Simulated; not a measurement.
# CoNiSi: results and run times by method

The system is a crystal of composition CoNiSi. A run at the r²SCAN level (3 atoms, 24×24×24 k mesh) took 3.0 min, on 4 threads of an Arm Neoverse V1. Every run below took under five minutes.

Cell: 3 atoms, space group I4mm, edges of 4.807 Å, angles of 147.2°, 147.2° and 47.1°, 10.83 Å³ per atom. Single points with forces, stress, bands on a path, DOS, Bader charges, populations and fields on a grid, run with an electronic-structure code. Settings: a 24×24×24 k mesh; no spin polarisation. Each run used 4 threads of an Arm Neoverse V1.

| Method | Basis | Gap (eV) | Pressure (GPa) | Largest force (eV/Å) | Wall time |
| --- | --- | --- | --- | --- | --- |
| PBE | PAW, 420 eV | none | 0.0 | 0.001 | 83 s |
| PBEsol | PAW, 420 eV | none | −7.8 | 0.038 | 86 s |
| r²SCAN | PAW, 500 eV | none | −7.9 | 0.110 | 3.0 min |

No ratio to PBE is drawn for r²SCAN, since the runs differ in settings.

The r²SCAN run was launched with `dft run input.yaml --threads 4 --pin off --max-ram 8192MiB --backend cpu --events-out ev --progress --plain --runs-dir out`.

Times are wall-clock times, each measured once on a shared host, where other jobs can slow it. The times of the program are those of a development build of December 2026. The results hold for the settings shown, and need not be converged.
